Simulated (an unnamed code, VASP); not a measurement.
# SnSi7: PBE and r²SCAN

The system is a crystal of composition SnSi7. A relaxation of cell and atoms at the r²SCAN level (8 atoms, 4×4×4 k mesh) needed 59 s in the unnamed code, on 2 threads of an Intel Xeon at 2.5 GHz (Skylake/Cascade Lake).

Starting cell: 8 atoms, space group P-43m, edges of 5.544 Å, angles of 90°, 21.30 Å³ per atom. Relaxation of cell and atoms, computed with the unnamed code. Settings: plane waves to 500 eV with PAW; a 4×4×4 k mesh; no spin polarisation. r²SCAN took 59 s on 2 threads of an Intel Xeon at 2.5 GHz (Skylake/Cascade Lake). Result: relaxed volume 21.74 Å³/atom, gap 0.39 eV.

Starting cell: 8 atoms, space group P-43m, edges of 5.558 Å, angles of 90°, 21.46 Å³ per atom. Relaxation of cell and atoms, run with VASP 6.6.1. Settings: plane waves to 500 eV with PAW (Si, Sn_d); a 4×4×4 k mesh; no spin polarisation. PBE result: relaxed volume 22.03 Å³/atom, gap 0.20 eV.

The r²SCAN run was launched with `dft run input.yaml --threads 2 --pin off --max-ram 5120MiB --backend cpu --events-out ev --progress --plain --runs-dir out`.

Times are wall-clock times, each measured once on a host shared with other jobs, which makes it rough. The times of the unnamed code are those of a development build of December 2026. Gaps are read on the k mesh, which can miss the band edges. Results belong to these settings; their convergence is not shown here.
